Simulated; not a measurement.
How long does CCSD(T) take for CH7NZn?

CH7NZn has 10 atoms, and is taken here as neutral and with spin multiplicity 1. A run at the CCSD(T)/def2-TZVPP level (224 basis functions) finished in 85 s, on 4 threads of an Arm Neoverse V2.

Neighbour distances include: Zn–N 1.99 Å, Zn–C 1.94 Å, Zn–H 1.89 Å, N–H 1.01 Å. No bond of normal length joins CH6NZn and H, which come within 1.01 Å. The geometry comes from a search for a transition state. Single points, run with an electronic-structure code. Each one ran with 4 threads of an Arm Neoverse V2.

Method     Basis                       Energy (hartree)  Correlation energy (hartree)  HOMO–LUMO gap (eV)  Wall time  Notes
BLYP-D4    def2-TZVPP (224 functions)  −1876.49128       –                             –                   2.0 s
PBE-D4     def2-TZVPP (224 functions)  −1876.05298       –                             –                   1.8 s
B97M-V     def2-TZVPP (224 functions)  −1876.07849       –                             –                   7.5 s
r²SCAN-D4  def2-TZVPP (224 functions)  −1876.37488       –                             –                   3.8 s
HF         STO-3G (35 functions)       −1852.27164       –                             –                   0.60 s
B3LYP-D4   def2-TZVPP (224 functions)  −1876.51427       –                             –                   2.2 s
PBE0-D4    def2-TZVPP (224 functions)  −1876.08041       –                             6.36                2.5 s
ωB97M-V    def2-TZVPP (224 functions)  −1876.28049       –                             –                   7.0 s
B2PLYP     def2-TZVPP (224 functions)  −1876.07303       –                             –                   4.4 s      11 frozen orbitals
MP2        def2-QZVPP (424 functions)  −1875.21840       −1.02468                      –                   16 s       11 frozen orbitals
RPA@PBE    def2-TZVPP (224 functions)  −1875.48499       −1.40020                      –                   4.0 s      11 frozen orbitals
CCSD(T)    def2-TZVPP (224 functions)  −1875.11994       −0.97315                      –                   85 s       11 frozen orbitals

At the same numerical settings on the same kind of machine, B2PLYP/def2-TZVPP took about 2.5 times as long as PBE-D4/def2-TZVPP, RPA@PBE/def2-TZVPP about 2.3 times and CCSD(T)/def2-TZVPP about 48 times. No ratio to PBE-D4/def2-TZVPP is drawn for MP2/def2-QZVPP, since the runs differ in settings.

The CCSD(T)/def2-TZVPP run was launched with:
    dft run in.yaml --threads 4 --pin off --events-out ev --progress --plain --max-ram 9574MiB

Times are wall-clock times, each measured once on a host shared with other jobs, which makes it rough. The times of the program are those of a development build of December 2026. Unless noted, its times include a search for a lower state from other starts. Results belong to these settings; their convergence is not shown here.
